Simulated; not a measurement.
# The cost of calculations on CH6AlBClGa

CH6AlBClGa (SMILES [CH3][Al]([GaH2])[BH]Cl) has 11 atoms, and is taken here as neutral and with spin multiplicity 3, which need not be its ground state. A run at the PBE0-D3(BJ)/aug-pcseg-2 level (389 basis functions) took 69 s, on 4 threads of an Arm Neoverse V1.

Neighbour distances include: Ga–Al 2.52 Å, B–Cl 1.76 Å, Al–C 1.97 Å, Al–B 2.13 Å. Single points, run with an electronic-structure code. Settings: unrestricted. Hardware for each run: 4 threads of an Arm Neoverse V1.
- SVWN5 (aug-cc-pVTZ, 389 functions; density fitting; also forces): 15 s; energy −2687.82188 hartree, dipole 1.68 D
- PBE0-D3(BJ) (aug-pcseg-2, 389 functions): 69 s; energy −2693.45693 hartree

No ratio is drawn from the two times, since the runs differ in settings.

The PBE0-D3(BJ)/aug-pcseg-2 run was launched with `dft run in.yaml --threads 4 --pin off --events-out ev --progress --plain --max-ram 10444MiB`.

Each time is the wall time of a single run on a shared host, where other jobs can slow it. The program was a development build of December 2026, and later builds may differ in speed. Unless noted, its times include a search for a lower state from other starts. The results hold for the settings shown, and need not be converged.
